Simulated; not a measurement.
# What LDA and r²SCAN cost for Ag36F

The system is a supercell of composition Ag36F. A run at the r²SCAN level (37 atoms, 2×2×2 k mesh) finished in 7.5 s, on one NVIDIA H100 GPU and 2 threads of an AMD EPYC 7R13 (Zen 3). Every run below took under ten seconds.

Cell: 37 atoms, edges of 8.801, 8.801 and 11.734 Å, angles of 60°, 17.37 Å³ per atom. Single points with forces, computed with an electronic-structure code. Settings: a 2×2×2 k mesh; no spin polarisation. Hardware for each run: one NVIDIA H100 GPU and 2 threads of an AMD EPYC 7R13 (Zen 3).

| Method | Basis | Gap (eV) | Largest force (eV/Å) | Wall time |
| --- | --- | --- | --- | --- |
| LDA | PAW (an earlier set), 420 eV | none | 0.116 | 5.5 s |
| PBEsol | PAW (an earlier set), 420 eV | none | 0.061 | 9.0 s |
| r²SCAN | PAW (an earlier set), 500 eV | none | 0.042 | 7.5 s |

No ratio to LDA is drawn for r²SCAN, since the runs differ in settings.

Each time is the wall time of a single run on a host shared with other jobs, which makes it rough. Other jobs may have used the GPU too. The program was a development build of December 2026, and later builds may differ in speed. Results belong to these settings; their convergence is not shown here.
